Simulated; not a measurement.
GeSiH4F at 2 levels of theory: results, times and hardware

GeSiH4F (SMILES [F][GeH2][SiH2]) has 7 atoms, and is taken here as neutral and with spin multiplicity 2. A run at the r²SCAN-D4/def2-SVP level (84 basis functions) finished in 2.1 s, on 1 thread of an Intel Xeon 6975P-C (Granite Rapids). Every run below took under ten seconds.

Neighbour distances: Ge–Si 2.34 Å, Ge–F 1.77 Å, Ge–H 1.52 to 1.53 Å, Si–H 1.47 Å. Single points, computed with an electronic-structure code. Settings: unrestricted. Hardware for each run: 1 thread of an Intel Xeon 6975P-C (Granite Rapids).

Method     Basis                    Energy (hartree)  Wall time  Notes
r²SCAN-D4  def2-SVP (84 functions)  −2468.20882       2.1 s      no search from other starts
HF         STO-3G (36 functions)    −2437.68878       0.24 s

No cost ratio is given, since the runs differ in settings.

The r²SCAN-D4/def2-SVP run was launched with:
    dft run input.yaml --threads 1 --pin off --max-ram 2610MiB --events-out events.jsonl --progress --plain --runs-dir runs

Times are wall-clock times, each measured once on a shared host, where other jobs can slow it. The times of the program are those of a development build of December 2026. Unless noted, its times include a search for a lower state from other starts. Results belong to these settings; their convergence is not shown here.
